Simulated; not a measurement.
# The cost of calculations on BSi2H5O

BSi2H5O has 9 atoms, and is taken here as neutral and with spin multiplicity 1. A run at the CCSD(T)/def2-SVP level (89 basis functions) finished in 3.3 s, on 2 threads of an Arm Neoverse V1.

Neighbour distances include: Si–Si 2.50 Å, Si–O 1.64 to 1.78 Å, B–Si 1.94 to 2.04 Å, Si–H 1.49 to 1.50 Å. Single points, run with an electronic-structure code. Hardware for each run: 2 threads of an Arm Neoverse V1.

| Method | Basis | Energy (hartree) | Correlation energy (hartree) | Wall time | Notes |
| --- | --- | --- | --- | --- | --- |
| MP2 | def2-TZVPP (216 functions) | −680.97944 | −0.59278 | 3.9 s | 12 frozen orbitals |
| CCSD(T) | def2-SVP (89 functions) | −680.58561 | −0.53583 | 3.3 s | 12 frozen orbitals |

No cost ratio is given, since the runs differ in settings.

Another geometry was used too. Neighbour distances include: Si–Si 2.61 Å, Si–O 1.60 to 1.78 Å, B–Si 1.99 to 2.01 Å, Si–H 1.47 Å. Single point, run with an electronic-structure code. Settings: def2-SVP (89 functions); no search from other starts. r²SCAN-D4 took 1.6 s on 2 threads of an Arm Neoverse V1. Result: energy −681.68922 hartree.

The CCSD(T)/def2-SVP run was launched with `dft run input.yaml --threads 2 --pin off --max-ram 4350MiB --events-out events.jsonl --progress --plain --runs-dir runs`.

Each time is the wall time of a single run on a shared host, where other jobs can slow it. The program was a development build of December 2026, and later builds may differ in speed. Unless noted, its times include a search for a lower state from other starts. Results belong to these settings; their convergence is not shown here.
